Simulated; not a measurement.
# How long does r²SCAN take for CH3Al2Si?

CH3Al2Si (SMILES [CH]1=[Si][AlH][AlH]1) has 7 atoms, and is taken here as neutral and with spin multiplicity 2. A run at the r²SCAN-D4/def2-SVP level (83 basis functions) needed 2.8 s, on 1 thread of an Intel Xeon 6975P-C (Granite Rapids).

Neighbour distances include: Al–Si 2.47 Å, Al–Al 2.54 Å, Si–C 1.81 Å, Al–C 1.95 Å. Single points, computed with an electronic-structure code. Settings: unrestricted. Each run used 1 thread of an Intel Xeon 6975P-C (Granite Rapids).

| Method | Basis | Energy (hartree) | Wall time | Notes |
| --- | --- | --- | --- | --- |
| r²SCAN-D4 | def2-SVP (83 functions) | −813.78368 | 2.8 s | no search from other starts |
| HF | STO-3G (35 functions) | −802.60114 | 0.98 s |  |

No ratio is drawn from the two times, since the runs differ in settings. ⟨S²⟩ of the unrestricted determinant reaches 1.45, against 0.75 for a pure spin state.

The r²SCAN-D4/def2-SVP run was launched with `dft run input.yaml --threads 1 --pin off --max-ram 2610MiB --events-out events.jsonl --progress --plain --runs-dir runs`.

Times are wall-clock times, each measured once on a shared host, where other jobs can slow it. The program was a development build of December 2026, and later builds may differ in speed. Unless noted, its times include a search for a lower state from other starts. Results belong to these settings; their convergence is not shown here.
